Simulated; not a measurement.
# How long does RPA@PBE take for Li12F12?

Li12F12 has 24 atoms, and is taken here as neutral and with spin multiplicity 1. A run at the RPA@PBE/def2-SVP level (276 basis functions) took 17 s, on 4 threads of an Intel Xeon Platinum 8488C (Sapphire Rapids), building on an earlier run. Every run below took under a minute.

Neighbour distances: Li–F 1.73 to 1.84 Å, Li–Li 2.40 to 3.19 Å. Single points, run with an electronic-structure code. Settings: no search from other starts; started from an earlier run. Each one ran with 4 threads of an Intel Xeon Platinum 8488C (Sapphire Rapids).
- PBE-D4 (def2-SVP, 276 functions): 6.5 s; energy −1287.72062 hartree, HOMO–LUMO gap 6.53 eV
- r²SCAN-D4 (def2-TZVP, 540 functions; also forces): 19 s; energy −1290.05908 hartree, HOMO–LUMO gap 7.76 eV, dipole 0.16 D
- PBE0-D4 (def2-SVP, 276 functions): 9.5 s; energy −1287.77373 hartree, HOMO–LUMO gap 9.14 eV
- MP2 (def2-SVP, 276 functions; 12 frozen orbitals): 11 s; energy −1285.88275 hartree, correlation energy −2.48759 hartree
- RPA@PBE (def2-SVP, 276 functions; 12 frozen orbitals): 17 s; energy −1286.82906 hartree, correlation energy −3.57502 hartree

No ratio to PBE-D4/def2-SVP is drawn for the higher levels, because of different settings or a start from an earlier run.

The RPA@PBE/def2-SVP run was launched with `dft run in.yaml --threads 4 --pin off --events-out ev --progress --plain --max-ram 6963MiB`.

Times are wall-clock times, each measured once on a shared host, where other jobs can slow it. The program was a development build of December 2026, and later builds may differ in speed. Results belong to these settings; their convergence is not shown here.
